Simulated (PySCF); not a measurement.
# Timings for C3H9B2NO: LDA, HSE06 and more

C3H9B2NO (SMILES C=CBNBOC) has 16 atoms, and is taken here as neutral and with spin multiplicity 1. An NMR calculation at the HSE06/pcSseg-1 level (164 basis functions) took 21 s in PySCF, on 1 thread of an Arm Neoverse V2.

Neighbour distances include: C–O 1.40 Å, B–O 1.35 Å, C–C 1.33 Å, B–N 1.40 to 1.43 Å. NMR calculations, run with PySCF 2.14.0 (with in-house routines). Settings: density fitting. Each run used 1 thread of an Arm Neoverse V2.

| Method | Basis | Mean C shielding (ppm) | Mean H shielding (ppm) | HOMO–LUMO gap (eV) | Wall time | Notes |
| --- | --- | --- | --- | --- | --- | --- |
| LDA | 3-21G (81 functions) | 105.3 | 26.85 | 4.42 | 6.8 s | also field gradients and a triplet excitation |
| B3LYP | 6-31G (81 functions) | 91.4 | 27.59 | 6.15 | 5.8 s |  |
| HSE06 | pcSseg-1 (164 functions) | 70.4 | 26.28 | 5.68 | 21 s | continuum solvent, tetrahydrofuran |
| PBE0 | pcSseg-1 (164 functions) | 71.9 | 26.38 | 6.49 | 15 s | also field gradients |

No ratio to LDA/3-21G is drawn for B3LYP/6-31G, HSE06/pcSseg-1 or PBE0/pcSseg-1, since the runs differ in settings.

Each time is the wall time of a single run on a host shared with other jobs, which makes it rough. Results belong to these settings; their convergence is not shown here.
